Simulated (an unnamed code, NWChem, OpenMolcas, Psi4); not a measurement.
How long does CCSD(T) take for AlNH3O?

AlNH3O (SMILES [NH2][Al][OH]) has 6 atoms, and is taken here as neutral and with spin multiplicity 2. A run at the CCSD(T)/def2-SVPD level (91 basis functions) took 46 s in the unnamed code, on 1 thread of an Arm Neoverse V1.

Neighbour distances: Al–O 1.71 Å, Al–N 1.77 Å, O–H 0.96 Å, N–H 1.01 Å. Single points, computed with the unnamed code. Settings: def2-SVPD (91 functions); unrestricted. Hardware for each run: 1 thread of an Arm Neoverse V1.

Method   Energy (hartree)  Correlation energy (hartree)  Wall time  Notes
BLYP     −374.07138        –                             8.4 s
PBE      −373.81495        –                             7.8 s
r²SCAN   −374.00481        –                             21 s
HF       −372.87614        –                             3.3 s
HSE06    −373.82749        –                             12 s
PBE0     −373.83965        –                             11 s
ωB97M-V  −374.03412        –                             85 s
B2PLYP   −373.86654        –                             14 s       7 frozen orbitals
MP2      −373.30913        −0.43298                      3.3 s      7 frozen orbitals
RPA@PBE  −373.52788        −0.68068                      14 s       7 frozen orbitals
CCSD(T)  −373.33897        −0.46283                      46 s       7 frozen orbitals

No ratio to PBE is drawn for the higher levels, because of different settings or searches for a lower state. MP2 gives 94 % of the correlation energy of CCSD(T).

The geometry is the same as above. Single points, computed with Psi4 1.11. Settings: def2-SVPD (91 functions); unrestricted.

Method  Energy (hartree)  Correlation energy (hartree)  Dipole (D)  Hardware                                               Notes
PBE     −373.81495        –                             0.71        1 thread, Intel Xeon 6975P-C (Granite Rapids)          also forces
r²SCAN  −374.00478        –                             0.74        1 thread, Intel Xeon 6975P-C (Granite Rapids)
HF      −372.87614        –                             1.03        1 thread, AMD EPYC 9R45 (Zen 5)                        also forces
B3LYP   −374.12199        –                             0.90        1 thread, Intel Xeon Platinum 8488C (Sapphire Rapids)
B2PLYP  −373.86653        –                             –           1 thread, AMD EPYC 9R45 (Zen 5)                        7 frozen orbitals; density fitting for correlation
MP2     −373.30913        −0.43298                      –           1 thread, AMD EPYC 9R45 (Zen 5)                        7 frozen orbitals
MP3     −373.31839        −0.44225                      –           1 thread, Intel Xeon 6975P-C (Granite Rapids)          7 frozen orbitals
CCSD    −373.32570        −0.44956                      –           1 thread, AMD EPYC 9R45 (Zen 5)                        7 frozen orbitals

MP2 gives 96 % of the correlation energy of CCSD.

The geometry is the same as above. Single points, run with OpenMolcas 26.06. Settings: def2-SVPD (91 functions). Each run used 1 thread of an Arm Neoverse V2.

Method   Energy (hartree)  Dipole (D)  Notes
PBE      −373.81495        0.71        unrestricted; also forces
r²SCAN   −374.00481        0.74        unrestricted
HF       −372.87614        1.03        unrestricted; also forces
B3LYP    −374.12199        0.90        unrestricted; also forces
CCSD(T)  −373.33893        –           7 frozen orbitals; restricted open-shell

The geometry is the same as above. Single points with forces, run with NWChem 7.3.0. Settings: unrestricted.

Method  Basis                        Energy (hartree)  Correlation energy (hartree)  Dipole (D)  Hardware                                               Notes
PBE     aug-cc-pVDZ (100 functions)  −373.99171        –                             0.68        1 thread, Intel Xeon Platinum 8488C (Sapphire Rapids)
HF      def2-SVPD (91 functions)     −372.87614        –                             1.03        1 thread, Intel Xeon at 2.3 GHz
PBE0    def2-SVPD (91 functions)     −373.83965        –                             0.83        1 thread, Intel Xeon at 2.3 GHz
MP2     def2-SVPD (91 functions)     −373.30913        −0.43298                      –           1 thread, Intel Xeon at 2.3 GHz                        7 frozen orbitals

No ratio to PBE/aug-cc-pVDZ is drawn for PBE0/def2-SVPD or MP2/def2-SVPD, since the runs differ in hardware and settings.

The CCSD(T)/def2-SVPD (unnamed code) run was launched with:
    dft run in.yaml --threads 1 --pin off --max-ram 3480MiB --events-out events.jsonl --progress --plain --runs-dir runs

Each time is the wall time of a single run on a host shared with other jobs, which makes it rough. The unnamed code was a development build of December 2026, and later builds may differ in speed. Unless noted, its times include a search for a lower state from other starts. The results hold for the settings shown, and need not be converged.
